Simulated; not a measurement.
# How long does r²SCAN take for GeSiHF2?

GeSiHF2 has 5 atoms, and is taken here with a charge of +1 and with spin multiplicity 1. A run at the r²SCAN-D4/def2-SVP level (83 basis functions) needed 1.1 s, on 1 thread of an Intel Xeon 6975P-C (Granite Rapids).

Neighbour distances: Ge–F 1.75 Å, Si–F 1.72 Å, Si–H 1.56 Å. No bond of normal length joins SiHF and GeF, which come within 2.29 Å. Single points, computed with an electronic-structure code. Each one ran with 1 thread of an Intel Xeon 6975P-C (Granite Rapids).
- r²SCAN-D4 (def2-SVP, 83 functions; no search from other starts): 1.1 s; energy −2565.89538 hartree, HOMO–LUMO gap 3.14 eV
- HF (STO-3G, 38 functions): 0.18 s; energy −2533.79523 hartree

No cost ratio is given, since the runs differ in settings.

The r²SCAN-D4/def2-SVP run was launched with `dft run input.yaml --threads 1 --pin off --max-ram 2610MiB --events-out events.jsonl --progress --plain --runs-dir runs`.

Each time is the wall time of a single run on a shared host, where other jobs can slow it. The program was a development build of December 2026, and later builds may differ in speed. Unless noted, its times include a search for a lower state from other starts. The results hold for the settings shown, and need not be converged.
